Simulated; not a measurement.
# Ga2Te2: results and run times by method

Ga2Te2 has 4 atoms, and is taken here as neutral and with spin multiplicity 1. A run at the CCSD(T)/def2-SVP level (116 basis functions) took 7.0 s, on 4 threads of an Intel Xeon 6975P-C (Granite Rapids), building on an earlier run.

Neighbour distances: Ga–Te 2.44 to 2.96 Å. Single points, run with an electronic-structure code. Settings: no search from other starts; core potential; started from an earlier run. Hardware for each run: 4 threads of an Intel Xeon 6975P-C (Granite Rapids).
- PBE-D4 (def2-TZVP, 196 functions; also forces): 1.4 s; energy −4385.31747 hartree, HOMO–LUMO gap 1.52 eV, dipole 0.21 D
- r²SCAN-D4 (def2-TZVP, 196 functions): 2.2 s; energy −4386.08307 hartree, HOMO–LUMO gap 1.73 eV
- CAM-B3LYP-D4 (def2-TZVP, 196 functions): 2.9 s; energy −4386.11368 hartree, HOMO–LUMO gap 4.81 eV
- PBE0-D4 (def2-TZVP, 196 functions): 2.4 s; energy −4385.41911 hartree, HOMO–LUMO gap 2.89 eV
- r²SCAN0-D4 (def2-TZVP, 196 functions): 3.4 s; energy −4385.97210 hartree, HOMO–LUMO gap 3.00 eV
- CCSD(T) (def2-SVP, 116 functions; 26 frozen orbitals): 7.0 s; energy −4380.76921 hartree, correlation energy −0.65848 hartree

No ratio to PBE-D4/def2-TZVP is drawn for the higher levels, since the runs differ in settings.

The CCSD(T)/def2-SVP run was launched with `dft run in.yaml --threads 4 --pin off --events-out ev --progress --plain --max-ram 4787MiB`.

Times are wall-clock times, each measured once on a shared host, where other jobs can slow it. The times of the program are those of a development build of December 2026. The results hold for the settings shown, and need not be converged.
